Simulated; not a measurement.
# Timings for C4H14GaN: PBE, RPA@PBE and more

C4H14GaN has 20 atoms, and is taken here as neutral and with spin multiplicity 1. A run at the RPA@PBE/def2-TZVP level (287 basis functions) needed 12 s, on 4 threads of an Arm Neoverse V1, building on an earlier run.

Neighbour distances include: Ga–N 2.19 Å, Ga–C 2.01 Å, C–N 1.47 Å, N–H 1.03 Å. Single points, run with an electronic-structure code. Settings: def2-TZVP (287 functions); no search from other starts; started from an earlier run. Hardware for each run: 4 threads of an Arm Neoverse V1.

| Method | Energy (hartree) | Correlation energy (hartree) | HOMO–LUMO gap (eV) | Dipole (D) | Wall time | Notes |
| --- | --- | --- | --- | --- | --- | --- |
| LDA | −2135.52185 | – | 4.89 | – | 2.4 s |  |
| PBE-D4 | −2139.97440 | – | 4.90 | 4.36 | 4.7 s | also forces |
| r²SCAN-D4 | −2140.41849 | – | 5.79 | – | 8.5 s |  |
| B3LYP-D4 | −2140.65077 | – | 6.38 | – | 6.5 s |  |
| PBE0-D4 | −2140.05169 | – | 6.95 | – | 8.5 s |  |
| ωB97X-V | −2140.32367 | – | 11.15 | – | 17 s |  |
| MP2 | −2138.56927 | −1.15842 | – | – | 7.5 s | 14 frozen orbitals |
| RPA@PBE | −2139.24900 | −1.91349 | – | – | 12 s | 14 frozen orbitals |

No ratio to PBE-D4 is drawn for the higher levels, since the runs differ in settings.

The RPA@PBE run was launched with `dft run in.yaml --threads 4 --pin off --events-out ev --progress --plain --max-ram 4787MiB`.

Each time is the wall time of a single run on a host shared with other jobs, which makes it rough. The times of the program are those of a development build of December 2026. The results hold for the settings shown, and need not be converged.
